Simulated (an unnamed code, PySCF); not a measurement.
How long does CCSD(T) take for C6H11F?

C6H11F (SMILES CC1CCCC1F) has 18 atoms, and is taken here as neutral and with spin multiplicity 1. A run at the CCSD(T)/def2-SVP level (153 basis functions) finished in 43 s in the unnamed code, on 4 threads of an Arm Neoverse V1.

Neighbour distances: C–F 1.38 Å, C–C 1.52 to 1.54 Å, C–H 1.09 to 1.10 Å. NMR calculations, computed with PySCF 2.14.0 (with in-house routines). Settings: pcSseg-1 (174 functions); density fitting. Each one ran with 1 thread of an Arm Neoverse V2.

Method  Mean C shielding (ppm)  Mean H shielding (ppm)  HOMO–LUMO gap (eV)  Notes
BLYP    131.2                   29.85                   7.46
PBE0    143.2                   29.82                   9.92                also field gradients and fields on a grid

Another geometry was used too. Neighbour distances: C–F 1.41 Å, C–C 1.52 to 1.56 Å, C–H 1.11 to 1.12 Å. Single points, run with the unnamed code. Hardware for each run: 4 threads of an Arm Neoverse V1.

Method   Basis                       Energy (hartree)  Correlation energy (hartree)  Wall time  Notes
MP2      def2-TZVPP (371 functions)  −334.46085        −1.28008                      12 s       7 frozen orbitals
CCSD(T)  def2-SVP (153 functions)    −333.94400        −1.13825                      43 s       7 frozen orbitals

No ratio is drawn from the two times, since the runs differ in settings.

Another geometry was used too. Neighbour distances: C–F 1.38 Å, C–C 1.53 to 1.54 Å, C–H 1.09 to 1.10 Å. Single point, computed with the unnamed code. Settings: def2-SVP (153 functions); no search from other starts. r²SCAN-D4 took 4.8 s on 2 threads of an Arm Neoverse V1. Result: energy −334.66788 hartree, HOMO–LUMO gap 8.70 eV.

The CCSD(T)/def2-SVP run was launched with:
    dft run input.yaml --threads 4 --pin off --max-ram 7830MiB --events-out events.jsonl --progress --plain --runs-dir runs

Each time is the wall time of a single run on a shared host, where other jobs can slow it. The unnamed code was a development build of December 2026, and later builds may differ in speed. Unless noted, its times include a search for a lower state from other starts. Results belong to these settings; their convergence is not shown here.
